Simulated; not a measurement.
Timings for Ga12HO17: PBE and PBE0

The system is a supercell of composition Ga12HO17. A run at the PBE0 level (30 atoms, 1×1×1 shifted k mesh) took 34 s, on one NVIDIA H100 GPU and 2 threads of an AMD EPYC 7R13 (Zen 3), building on an earlier run. Every run below took under a minute.

Cell: 30 atoms, edges of 9.250, 5.877 and 6.416 Å, angles of 103.3°, 103.9° and 90°, 10.96 Å³ per atom. Single points with forces, computed with an electronic-structure code. Settings: plane waves to 420 eV with PAW (an earlier set); a 1×1×1 shifted k mesh; spin-polarised; total moment held; started from an earlier run. Hardware for each run: one NVIDIA H100 GPU and 2 threads of an AMD EPYC 7R13 (Zen 3).

Method  Gap (eV)  Largest force (eV/Å)  Net moment (μB)  Wall time  Notes
PBE     0.33      0.010                 1.00             10 s       also populations, field gradients and analysis of states
PBE0    1.96      0.341                 1.00             34 s

No ratio is drawn from the two times, since the runs differ in settings. From PBE to PBE0 the gap goes from 0.33 to 1.96 eV. At one k point in this cell, the results of PBE0 may be off.

Times are wall-clock times, each measured once on a shared host, where other jobs can slow it. Other jobs may have used the GPU too. The times of the program are those of a development build of December 2026. With spin, its times can include a search for a lower state. Gaps lie between the cell's highest filled and lowest empty level on the k mesh. The 1×1×1 mesh is coarse, and a denser one would cost more. Results belong to these settings; their convergence is not shown here.
